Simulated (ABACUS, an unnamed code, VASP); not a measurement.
# How long does B3LYP take for Au?

The system is a crystal of composition Au. A relaxation of cell and atoms at the B3LYP level (1 atom, 6×6×6 k mesh) finished in 30 s in the unnamed code, on 2 threads of an Arm Neoverse V1.

Starting cell: 1 atom, space group Fm-3m, edges of 2.878 Å, angles of 60°, 16.85 Å³ per atom. Relaxations of cell and atoms, run with the unnamed code. Settings: no spin polarisation.

| Method | Basis | k mesh | Relaxed volume (Å³/atom) | Gap (eV) | Wall time | Hardware | Notes |
| --- | --- | --- | --- | --- | --- | --- | --- |
| PBE-D4 | PAW, 420 eV | 11×11×11 | 17.32 | none | 2.5 s | 2 threads, Arm Neoverse V1 |  |
| RPBE | PAW, 420 eV | 11×11×11 | 18.49 | none | 2.5 s | 2 threads, Arm Neoverse V1 |  |
| r²SCAN+rVV10 | PAW, 500 eV | 11×11×11 | 17.22 | none | 7.3 s | 2 threads, Arm Neoverse V1 |  |
| HF | PAW, 420 eV | 6×6×6 | 20.77 | none | 56 s | 2 threads, Arm Neoverse V1 | also fields on a grid |
| B3LYP | PAW, 420 eV | 6×6×6 | 19.23 | none | 30 s | 2 threads, Arm Neoverse V1 |  |
| HSE06 | PAW, 420 eV | 6×6×6 | 17.71 | none | 47 s | 2 threads, Intel Xeon Platinum 8259CL (Cascade Lake) |  |
| PBE0 | PAW, 420 eV | 6×6×6 | 17.74 | none | 13 s | 2 threads, AMD EPYC 9R45 (Zen 5) |  |

No ratio to PBE-D4 is drawn for the higher levels, since the runs differ in hardware or settings.

The cell is the same as at the start above. Single points, computed with VASP 6.6.1. Settings: plane waves to 520 eV with PAW (Au); a 6×6×6 k mesh; no spin polarisation.

| Method | Gap (eV) | Pressure (GPa) |
| --- | --- | --- |
| PBEsol | none | 2.8 |
| r²SCAN | none | 8.6 |
| HF | none | 25.1 |
| r²SCAN50 | none | 6.0 |

Another cell: 1 atom, space group Fm-3m, edges of 2.887 Å, angles of 60°, 17.01 Å³ per atom. Single points with forces and populations, run with the unnamed code. Settings: a 13×13×13 k mesh; no spin polarisation.

| Method | Basis | Gap (eV) | Wall time | Hardware |
| --- | --- | --- | --- | --- |
| PBE | PAW, 420 eV | none | 44 s | 1 × NVIDIA H100 + 2 threads, AMD EPYC 7R13 (Zen 3) |
| r²SCAN | PAW, 500 eV | none | 1.6 s | 1 × NVIDIA GB300 + 8 threads, Arm Neoverse V2 |
| PBE0 | PAW, 420 eV | none | 4.2 min | 1 × NVIDIA H100 + 2 threads, AMD EPYC 7R13 (Zen 3) |

No ratio to PBE is drawn for r²SCAN or PBE0, because of different hardware or settings or a GPU on a shared host.

Cell: 1 atom, space group Fm-3m, edges of 2.878 Å, angles of 60°, 16.85 Å³ per atom. Single points with stress, run with ABACUS 3.10.1. Settings: no spin polarisation.

| Method | Basis | k mesh | Gap (eV) | Pressure (GPa) |
| --- | --- | --- | --- | --- |
| PBE | PseudoDojo NC SR 0.4.1 PBE standard, 1034 eV | 8×8×8 | none | 11.4 |
| r²SCAN | SG15 ONCV 1.2 PBE, 1197 eV | 7×7×7 | none | 5.7 |

The B3LYP run was launched with `dft run input.yaml --threads 2 --pin off --max-ram 5632MiB --backend cpu --events-out ev --progress --plain --runs-dir out`.

Each time is the wall time of a single run on a host shared with other jobs, which makes it rough. Other jobs may have used the GPU too. The times of the unnamed code are those of a development build of December 2026. Results belong to these settings; their convergence is not shown here.
